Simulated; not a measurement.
# CH6AlGaSn at 2 levels of theory: results, times and hardware

CH6AlGaSn has 10 atoms, and is taken here as neutral and with spin multiplicity 1. A run at the r²SCAN-D4/def2-SVP level (120 basis functions) took 4.2 s, on 2 threads of an Arm Neoverse V1.

Neighbour distances include: Al–Sn 2.55 Å, Sn–C 2.31 Å, Ga–Al 2.71 Å, Sn–H 1.80 Å. Single points, run with an electronic-structure code. Hardware for each run: 2 threads of an Arm Neoverse V1.
- r²SCAN-D4 (def2-SVP, 120 functions; no search from other starts; core potential): 4.2 s; energy −2422.87889 hartree
- HF (STO-3G, 65 functions): 6.0 s; energy −8143.84138 hartree

No ratio is drawn from the two times, since the runs differ in settings.

The r²SCAN-D4/def2-SVP run was launched with `dft run input.yaml --threads 2 --pin off --max-ram 4350MiB --events-out events.jsonl --progress --plain --runs-dir runs`.

Each time is the wall time of a single run on a shared host, where other jobs can slow it. The program was a development build of December 2026, and later builds may differ in speed. Unless noted, its times include a search for a lower state from other starts. The results hold for the settings shown, and need not be converged.
